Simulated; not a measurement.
# CH5ClS2Si: results and run times by method

CH5ClS2Si (SMILES SSC[SiH2]Cl) has 10 atoms, and is taken here as neutral and with spin multiplicity 1. A run at the CCSD(T)/def2-TZVPP level (269 basis functions) finished in 3.0 min, on 4 threads of an Arm Neoverse V2.

Neighbour distances include: S–S 2.04 Å, Si–Cl 2.06 Å, C–S 1.80 Å, Si–C 1.88 Å. Single points, run with an electronic-structure code. Each run used 4 threads of an Arm Neoverse V2.

| Method | Basis | Energy (hartree) | Correlation energy (hartree) | HOMO–LUMO gap (eV) | Dipole (D) | Wall time | Notes |
| --- | --- | --- | --- | --- | --- | --- | --- |
| BLYP-D4 | def2-TZVPP (269 functions) | −1587.29662 | – | 3.88 | – | 2.6 s |  |
| revPBE-D4 | def2-TZVPP (269 functions) | −1587.03991 | – | 3.94 | – | 2.5 s |  |
| B97M-V | def2-TZVPP (269 functions) | −1586.91835 | – | 4.51 | – | 12 s |  |
| r²SCAN-D4 | def2-TZVPP (269 functions) | −1587.18103 | – | 4.35 | 1.01 | 6.5 s | also forces |
| HSE06-D4 | def2-TZVPP (269 functions) | −1586.69144 | – | 5.27 | – | 5.0 s |  |
| LC-ωPBE | def2-TZVPP (269 functions) | −1586.84289 | – | 11.04 | – | 3.2 s |  |
| PBE0-D4 | def2-TZVPP (269 functions) | −1586.72345 | – | 6.04 | – | 4.6 s |  |
| PBE-QIDH | def2-TZVPP (269 functions) | −1586.36937 | – | – | – | 7.0 s | 21 frozen orbitals |
| MP2 | def2-QZVPP (487 functions) | −1585.35007 | −0.90854 | – | – | 25 s | 21 frozen orbitals |
| RPA@PBE | def2-TZVPP (269 functions) | −1585.75958 | −1.43232 | – | – | 6.0 s | 21 frozen orbitals |
| CCSD(T) | def2-TZVPP (269 functions) | −1585.34209 | −0.94707 | – | – | 3.0 min | 21 frozen orbitals |

On like hardware and at like settings, PBE-QIDH/def2-TZVPP took about 2.7 times as long as BLYP-D4/def2-TZVPP, RPA@PBE/def2-TZVPP about 2.3 times and CCSD(T)/def2-TZVPP about 71 times. No ratio to BLYP-D4/def2-TZVPP is drawn for r²SCAN-D4/def2-TZVPP or MP2/def2-QZVPP, since the runs differ in settings.

The CCSD(T)/def2-TZVPP run was launched with `dft run in.yaml --threads 4 --pin off --events-out ev --progress --plain --max-ram 10444MiB`.

Each time is the wall time of a single run on a shared host, where other jobs can slow it. The times of the program are those of a development build of December 2026. Unless noted, its times include a search for a lower state from other starts. The results hold for the settings shown, and need not be converged.
